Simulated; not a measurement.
# Timings for C3H6FN: LDA, CCSD(T) and more

C3H6FN (SMILES C=NC(C)F) has 11 atoms, and is taken here as neutral and with spin multiplicity 1. A run at the CCSD(T)/def2-TZVPP level (239 basis functions) finished in 32 s, on 4 threads of an Intel Xeon 6975P-C (Granite Rapids).

Neighbour distances: C–F 1.40 Å, C–N 1.26 to 1.42 Å, C–C 1.51 Å, C–H 1.09 to 1.10 Å. Single points, computed with an electronic-structure code. Each run used 4 threads of an Intel Xeon 6975P-C (Granite Rapids).

| Method | Basis | Energy (hartree) | Correlation energy (hartree) | HOMO–LUMO gap (eV) | Dipole (D) | Wall time | Notes |
| --- | --- | --- | --- | --- | --- | --- | --- |
| LDA | def2-TZVPP (239 functions) | −270.42722 | – | 4.53 | – | 0.60 s |  |
| revPBE-D4 | def2-TZVPP (239 functions) | −272.55141 | – | 4.71 | – | 0.95 s |  |
| B97M-V | def2-TZVPP (239 functions) | −272.57025 | – | 5.49 | – | 3.0 s |  |
| r²SCAN-D4 | def2-TZVPP (239 functions) | −272.46979 | – | 5.22 | 0.34 | 1.8 s | also forces |
| HSE06-D4 | def2-TZVPP (239 functions) | −272.30023 | – | 6.53 | – | 1.4 s |  |
| LC-ωPBE | def2-TZVPP (239 functions) | −272.44718 | – | 12.56 | – | 1.2 s |  |
| PBE0-D4 | def2-TZVPP (239 functions) | −272.31455 | – | 7.32 | – | 1.1 s |  |
| B2PLYP | def2-TZVPP (239 functions) | −272.40861 | – | – | – | 2.3 s | 5 frozen orbitals |
| MP2 | def2-QZVPP (465 functions) | −272.10998 | −1.02294 | – | – | 11 s | 5 frozen orbitals |
| RPA@PBE | def2-TZVPP (239 functions) | −272.54346 | −1.52402 | – | – | 2.4 s | 5 frozen orbitals |
| CCSD(T) | def2-TZVPP (239 functions) | −272.09927 | −1.02444 | – | – | 32 s | 5 frozen orbitals |

With matching settings and hardware, B2PLYP/def2-TZVPP took about 0.75 times as long as B97M-V/def2-TZVPP, RPA@PBE/def2-TZVPP about 0.77 times and CCSD(T)/def2-TZVPP about 10 times. A ratio under one can come from fewer iterations or a quieter host. No ratio to B97M-V/def2-TZVPP is drawn for MP2/def2-QZVPP, since the runs differ in settings.

The CCSD(T)/def2-TZVPP run was launched with `dft run in.yaml --threads 4 --pin off --events-out ev --progress --plain --max-ram 10444MiB`.

Each time is the wall time of a single run on a host shared with other jobs, which makes it rough. The program was a development build of December 2026, and later builds may differ in speed. Unless noted, its times include a search for a lower state from other starts. The results hold for the settings shown, and need not be converged.
